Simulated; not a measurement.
# What PBE and r²SCAN cost for CaTi2O5

The system is a crystal of composition CaTi2O5. A run at the r²SCAN level (16 atoms, 6×6×2 k mesh) finished in 3.2 min, on 1 thread of an Arm Neoverse N1.

Cell: 16 atoms, space group Cmcm, edges of 5.869, 5.869 and 11.506 Å, angles of 90°, 90° and 142.1°, 15.23 Å³ per atom. Single points with forces, stress, populations and field gradients, run with an electronic-structure code. Settings: a 6×6×2 k mesh; no spin polarisation. Each one ran with 1 thread of an Arm Neoverse N1.

| Method | Basis | Gap (eV) | Pressure (GPa) | Largest force (eV/Å) | Wall time |
| --- | --- | --- | --- | --- | --- |
| PBE | PAW, 420 eV | 2.80 | −1.0 | 0.490 | 81 s |
| r²SCAN | PAW, 500 eV | 3.20 | −4.1 | 0.848 | 3.2 min |

No ratio is drawn from the two times, since the runs differ in settings.

The r²SCAN run was launched with `dft run input.yaml --threads 1 --pin off --max-ram 2560MiB --backend cpu --events-out ev --progress --plain --runs-dir out`.

Each time is the wall time of a single run on a host shared with other jobs, which makes it rough. The times of the program are those of a development build of December 2026. Gaps are read on the k mesh, which can miss the band edges. The results hold for the settings shown, and need not be converged.
